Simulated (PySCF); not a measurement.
# How long does ωB97X take for Eu2H4?

Eu2H4 has 6 atoms, and is taken here as neutral and with spin multiplicity 1. A run at the ωB97X level (82 basis functions) finished in 5.0 s in PySCF, on 2 threads of an Arm Neoverse V2, building on an earlier run. Every run below took under ten seconds.

Neighbour distances: Eu–Eu 3.76 Å, Eu–H 2.18 to 2.35 Å. Single points with forces, computed with PySCF 2.14.0. Settings: Eu lcecp-0-SVP with ECP53, H def2-SVP (82 functions); density fitting; 7 f electrons in the core, outside the multiplicity; started from an earlier run. Each run used 2 threads of an Arm Neoverse V2.
- BP86: 4.2 s; energy −61.18702 hartree, HOMO–LUMO gap 2.72 eV
- PBE: 4.2 s; energy −61.06855 hartree, HOMO–LUMO gap 2.50 eV
- TPSS: 5.6 s; energy −61.09805 hartree, HOMO–LUMO gap 2.81 eV
- ωB97X: 5.0 s; energy −61.09094 hartree, HOMO–LUMO gap 8.04 eV

No ratio to PBE is drawn for TPSS or ωB97X, because of a start from an earlier run.

The ωB97X run was launched with `OMP_NUM_THREADS=2 python run.py`.

Times are wall-clock times, each measured once on a shared host, where other jobs can slow it. The results hold for the settings shown, and need not be converged.
